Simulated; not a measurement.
# How long does PBE0 take for CBLi?

CBLi (SMILES [Li-]1[B]=[C+]1) has 3 atoms, and is taken here as neutral and with spin multiplicity 3, which need not be its ground state. A run at the PBE0/def2-TZVPD level (91 basis functions) finished in 2.7 s, on 1 thread of an Intel Xeon Platinum 8488C (Sapphire Rapids). Every run below took under ten seconds.

Neighbour distances: B–C 1.38 Å, Li–C 1.94 Å, Li–B 2.26 Å. Single point, computed with an electronic-structure code. Settings: def2-TZVPD (91 functions); unrestricted. PBE0 took 2.7 s on 1 thread of an Intel Xeon Platinum 8488C (Sapphire Rapids). Result: energy −70.17836 hartree.

Another geometry was used too. Neighbour distances: B–C 1.33 Å, Li–C 1.88 Å, Li–B 2.19 Å. Single point, run with an electronic-structure code. Settings: def2-SVP (37 functions); unrestricted; no search from other starts. r²SCAN-D4 took 0.94 s on 1 thread of an Intel Xeon Platinum 8488C (Sapphire Rapids). Result: energy −70.15472 hartree.

The PBE0/def2-TZVPD run was launched with `dft run input.yaml --threads 1 --pin off --max-ram 2610MiB --events-out events.jsonl --progress --plain --runs-dir runs`.

Each time is the wall time of a single run on a host shared with other jobs, which makes it rough. The times of the program are those of a development build of December 2026. Unless noted, its times include a search for a lower state from other starts. Results belong to these settings; their convergence is not shown here.
